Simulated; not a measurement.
C3H5FOS: results and run times by method

C3H5FOS (SMILES OCC(=S)CF) has 11 atoms, and is taken here as neutral and with spin multiplicity 1. A run at the r²SCAN-D4/def2-SVP level (113 basis functions) took 2.3 s, on 2 threads of an Arm Neoverse V1. Every run below took under ten seconds.

Neighbour distances include: C–S 1.62 Å, C–F 1.38 Å, C–O 1.40 Å, C–C 1.50 Å. Single points, computed with an electronic-structure code. Hardware for each run: 2 threads of an Arm Neoverse V1.

Method     Basis                     Energy (hartree)  Wall time  Notes
r²SCAN-D4  def2-SVP (113 functions)  −690.02391        2.3 s      no search from other starts
HF         STO-3G (39 functions)     −680.10783        0.20 s

No cost ratio is given, since the runs differ in settings.

The r²SCAN-D4/def2-SVP run was launched with:
    dft run input.yaml --threads 2 --pin off --max-ram 4350MiB --events-out events.jsonl --progress --plain --runs-dir runs

Times are wall-clock times, each measured once on a shared host, where other jobs can slow it. The program was a development build of December 2026, and later builds may differ in speed. Unless noted, its times include a search for a lower state from other starts. Results belong to these settings; their convergence is not shown here.
